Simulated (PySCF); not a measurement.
# What mPW1PW91 and B3LYP cost for C9H6OS2

C9H6OS2 (SMILES C#Cc1c(OC)sc2ccsc12) has 18 atoms, and is taken here as neutral and with spin multiplicity 1. A run at the B3LYP/def2-SVP level (206 basis functions) took 21 s in PySCF, on 1 thread of an Arm Neoverse V2. Every run below took under a minute.

Neighbour distances: C–S 1.72 to 1.75 Å, C–O 1.34 to 1.41 Å, C–C 1.20 to 1.42 Å, C–H 1.05 to 1.10 Å. NMR calculation, run with PySCF 2.14.0 (with in-house routines). Settings: pcSseg-1 (248 functions); density fitting; continuum solvent, tetrahydrofuran. mPW1PW91 took 55 s on 1 thread of an Arm Neoverse V2. Result: mean C shielding 70.0 ppm, mean H shielding 26.57 ppm, HOMO–LUMO gap 5.09 eV.

The geometry is the same as above. Single point, run with PySCF 2.14.0 (with in-house routines). Settings: def2-SVP (206 functions); density fitting; continuum solvent, tetrahydrofuran. B3LYP took 21 s on 1 thread of an Arm Neoverse V2. Result: energy −1217.55073 hartree, HOMO–LUMO gap 4.75 eV, dipole 3.13 D.

Times are wall-clock times, each measured once on a shared host, where other jobs can slow it. The results hold for the settings shown, and need not be converged.
